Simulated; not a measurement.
# How long does r²SCAN take for Na4I3Cl?

The system is a crystal of composition Na4I3Cl. A run at the r²SCAN level (8 atoms, 4×4×6 k mesh) took 24 s, on 1 thread of an Intel Xeon 6975P-C (Granite Rapids).

Starting cell: 8 atoms, space group Cmmm, edges of 7.656, 7.656 and 4.454 Å, angles of 90°, 90° and 109.4°, 30.77 Å³ per atom. Relaxation of cell and atoms, run with an electronic-structure code. Settings: plane waves to 420 eV with PAW; a 4×4×6 k mesh; no spin polarisation. PBE took 68 s on 1 thread of an Intel Xeon 6975P-C (Granite Rapids). Result: relaxed volume 31.91 Å³/atom, gap 3.26 eV.

Another cell: 8 atoms, space group Cmmm, edges of 7.765, 7.765 and 4.486 Å, angles of 90°, 90° and 109.3°, 31.91 Å³ per atom. Single point with forces and stress, computed with an electronic-structure code. Settings: plane waves to 500 eV with PAW; a 4×4×6 k mesh; no spin polarisation. r²SCAN took 24 s on 1 thread of an Intel Xeon 6975P-C (Granite Rapids). Result: gap 3.96 eV, pressure −0.6 GPa, largest force 0.010 eV/Å.

The r²SCAN run was launched with `dft run input.yaml --threads 1 --pin off --max-ram 2560MiB --backend cpu --events-out ev --progress --plain --runs-dir out`.

Times are wall-clock times, each measured once on a host shared with other jobs, which makes it rough. The program was a development build of December 2026, and later builds may differ in speed. Gaps are read on the k mesh, which can miss the band edges. The results hold for the settings shown, and need not be converged.
